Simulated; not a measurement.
# The cost of calculations on CdGaH14O7F5

The system is a periodic cell of composition CdGaH14O7F5. A run at the r²SCAN level (56 atoms, 4×3×3 k mesh) took 8.4 min, on 1 thread of an Arm Neoverse V1.

Cell: 56 atoms, space group P-1, edges of 5.997, 9.476 and 10.131 Å, angles of 107.8°, 102° and 95.6°, 9.43 Å³ per atom. Single points with forces, stress, populations and field gradients, run with an electronic-structure code. Settings: a 4×3×3 k mesh; no spin polarisation. Each run used 1 thread of an Arm Neoverse V1.
- PBE (plane waves to 420 eV with PAW): 4.4 min; gap 4.36 eV, pressure −0.1 GPa, largest force 0.107 eV/Å
- r²SCAN (plane waves to 500 eV with PAW): 8.4 min; gap 5.01 eV, pressure −3.9 GPa, largest force 0.544 eV/Å

No cost ratio is given, since the runs differ in settings.

The r²SCAN run was launched with `dft run input.yaml --threads 1 --pin off --max-ram 3072MiB --backend cpu --events-out ev --progress --plain --runs-dir out`.

Times are wall-clock times, each measured once on a shared host, where other jobs can slow it. The times of the program are those of a development build of December 2026. Gaps are read on the k mesh, which can miss the band edges. Results belong to these settings; their convergence is not shown here.
